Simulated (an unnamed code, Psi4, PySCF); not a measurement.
# How long does CCSDT(Q) take for COS?

COS has 3 atoms, and is taken here as neutral and with spin multiplicity 1. A run at the CCSDT(Q)/cc-pV(T+d)Z level (99 basis functions) needed 8.5 s in the unnamed code, on one NVIDIA H100 GPU and 5 threads of an AMD EPYC 7R13 (Zen 3).

Neighbour distances: C–S 1.57 Å, C–O 1.18 Å. Single points, run with the unnamed code.

| Method | Basis | Energy (hartree) | Correlation energy (hartree) | HOMO–LUMO gap (eV) | Wall time | Hardware | Notes |
| --- | --- | --- | --- | --- | --- | --- | --- |
| PBE | cc-pV(Q+d)Z (174 functions) | −511.33078 | – | 5.47 | 6.0 s | 1 × NVIDIA H100 + 5 threads, AMD EPYC 7R13 (Zen 3) |  |
| B97M-V | cc-pV(Q+d)Z (174 functions) | −511.49454 | – | – | 5.5 s | 1 × NVIDIA H100 + 5 threads, AMD EPYC 7R13 (Zen 3) |  |
| r²SCAN | cc-pV(Q+d)Z (174 functions) | −511.53405 | – | – | 3.9 s | 1 × NVIDIA H100 + 5 threads, AMD EPYC 7R13 (Zen 3) |  |
| HF | cc-pV(Q+d)Z (174 functions) | −510.34943 | – | – | 2.6 s | 1 thread, AMD EPYC 7R13 (Zen 3) | unrestricted |
| B3LYP | cc-pV(Q+d)Z (174 functions) | −511.63195 | – | – | 3.3 s | 1 × NVIDIA H100 + 5 threads, AMD EPYC 7R13 (Zen 3) |  |
| PBE0 | cc-pV(Q+d)Z (174 functions) | −511.34934 | – | 7.66 | 2.7 s | 1 × NVIDIA H100 + 5 threads, AMD EPYC 7R13 (Zen 3) |  |
| ωB97M-V | cc-pV(Q+d)Z (174 functions) | −511.56459 | – | 12.00 | 3.8 s | 1 × NVIDIA H100 + 5 threads, AMD EPYC 7R13 (Zen 3) |  |
| B2PLYP | cc-pV(Q+d)Z (174 functions) | −511.42869 | – | – | 3.0 s | 1 × NVIDIA H100 + 5 threads, AMD EPYC 7R13 (Zen 3) | 7 frozen orbitals |
| RPA@PBE | cc-pV(Q+d)Z (174 functions) | −511.23194 | −0.92054 | – | 2.2 s | 1 × NVIDIA H100 + 5 threads, AMD EPYC 7R13 (Zen 3) | 7 frozen orbitals |
| CCSD(T) | cc-pV(Q+d)Z (174 functions) | −510.97164 | −0.62221 | – | 3.9 s | 1 × NVIDIA H100 + 5 threads, AMD EPYC 7R13 (Zen 3) | 7 frozen orbitals |
| BCCD(T) | cc-pV(Q+d)Z (174 functions) | −510.97209 | −0.62265 | – | 3.1 s | 1 × NVIDIA H100 + 5 threads, AMD EPYC 7R13 (Zen 3) | 7 frozen orbitals |
| CCSDT(Q) | cc-pV(T+d)Z (99 functions) | −510.92414 | −0.58644 | – | 8.5 s | 1 × NVIDIA H100 + 5 threads, AMD EPYC 7R13 (Zen 3) | 7 frozen orbitals |
| CCSDTQ | cc-pV(D+d)Z (51 functions) | −510.76212 | −0.47016 | – | 27 s | 1 × NVIDIA H100 + 5 threads, AMD EPYC 7R13 (Zen 3) | 7 frozen orbitals |
| full CI | STO-3G (19 functions) | −504.60134 | – | – | 0.70 s | 1 thread, AMD EPYC 7R13 (Zen 3) | 7 frozen orbitals |

No ratio to PBE/cc-pV(Q+d)Z is drawn for the higher levels, because of different hardware or settings or a GPU on a shared host.

Neighbour distances at the start: C–S 1.56 Å, C–O 1.15 Å. Geometry optimisations, computed with the unnamed code.

| Method | Basis | Energy (hartree) | Correlation energy (hartree) | Dipole (D) | Wall time | Hardware | Notes |
| --- | --- | --- | --- | --- | --- | --- | --- |
| PBE-D4 | def2-TZVPP (104 functions) | −511.31973 | – | 0.76 | 3.4 s | 2 threads, Arm Neoverse V2 |  |
| r²SCAN-D4 | def2-TZVPP (104 functions) | −511.52170 | – | 0.73 | 4.7 s | 2 threads, Arm Neoverse V2 |  |
| B3LYP-D4 | def2-TZVPP (104 functions) | −511.62238 | – | 0.76 | 4.3 s | 2 threads, Arm Neoverse V2 |  |
| B2PLYP | def2-TZVPP (104 functions) | −511.40315 | – | – | 11 s | 2 threads, Arm Neoverse V2 | 7 frozen orbitals |
| MP2 | def2-TZVPP (104 functions) | −510.88430 | −0.54632 | – | 6.0 s | 2 threads, Intel Xeon Platinum 8488C (Sapphire Rapids) | 7 frozen orbitals |
| CCSD(T) | cc-pV(T+d)Z (99 functions) | −510.92184 | −0.58124 | – | 23 s | 4 threads, Arm Neoverse V2 | 7 frozen orbitals |

No ratio to PBE-D4/def2-TZVPP is drawn for the higher levels, because of different hardware or settings or possibly different numbers of steps.

Neighbour distances: C–S 1.56 Å, C–O 1.15 Å. Single points, run with Psi4 1.11. Settings: def2-TZVP (99 functions).

| Method | Energy (hartree) | Correlation energy (hartree) | HOMO–LUMO gap (eV) | Dipole (D) | Hardware | Notes |
| --- | --- | --- | --- | --- | --- | --- |
| PBE | −511.31732 | – | 5.64 | 0.67 | 1 thread, AMD EPYC 7B13 (Zen 3) |  |
| r²SCAN | −511.52120 | – | 6.14 | 0.68 | 1 thread, AMD EPYC 7B13 (Zen 3) | also forces |
| HF | −510.34022 | – | 14.54 | 0.73 | 1 thread, Intel Xeon 6975P-C (Granite Rapids) |  |
| ωB97M-V | −511.55250 | – | 12.21 | 0.69 | 1 thread, AMD EPYC 7B13 (Zen 3) |  |
| B2PLYP | −511.40218 | – | – | – | 1 thread, AMD EPYC 7B13 (Zen 3) | 7 frozen orbitals; density fitting for correlation |
| MP2 | −510.88097 | −0.54075 | – | – | 1 thread, Intel Xeon 6975P-C (Granite Rapids) | 7 frozen orbitals |
| MP3 | −510.88087 | −0.54065 | – | – | 1 thread, Intel Xeon 6975P-C (Granite Rapids) | 7 frozen orbitals |
| CCSD | −510.88508 | −0.54486 | – | – | 1 thread, Intel Xeon 6975P-C (Granite Rapids) | 7 frozen orbitals |

MP2 gives 99 % of the correlation energy of CCSD.

Another geometry was used too. Neighbour distances: C–S 1.54 Å, C–O 1.15 Å. Single points, computed with PySCF 2.14.0. Settings: STO-3G (19 functions). Hardware for each run: 1 thread of an Arm Neoverse V1.

| Method | Energy (hartree) | Correlation energy (hartree) | HOMO–LUMO gap (eV) | Dipole (D) | Notes |
| --- | --- | --- | --- | --- | --- |
| PBE | −505.30372 | – | 6.16 | 0.48 |  |
| r²SCAN | −505.55165 | – | 6.64 | 0.50 |  |
| HF | −504.40265 | – | 15.46 | 0.17 |  |
| B3LYP | −505.58563 | – | 7.91 | 0.48 |  |
| B2PLYP | −505.29501 | – | – | – | 7 frozen orbitals |
| MP2 | −504.58159 | −0.17894 | – | – | 7 frozen orbitals |
| CISD | −504.56710 | −0.16445 | – | – | 7 frozen orbitals |
| CCSD(T) | −504.59312 | −0.19048 | – | – | 7 frozen orbitals |
| CCSDT(Q) | −504.59360 | −0.19095 | – | – | 7 frozen orbitals |

No ratio to PBE is drawn for the higher levels, because of a very short run. CCSDT(Q) lies 0.48 millihartree below CCSD(T).

The CCSDT(Q)/cc-pV(T+d)Z run was launched with `dft run in.yaml --threads 5 --pin off --events-out ev --progress --plain --max-ram 130560MiB --backend cuda --devices 0, --max-vram 75GiB`.

Times are wall-clock times, each measured once on a shared host, where other jobs can slow it. The times of the unnamed code are those of a development build of December 2026. Unless noted, its times include a search for a lower state from other starts. Results belong to these settings; their convergence is not shown here.
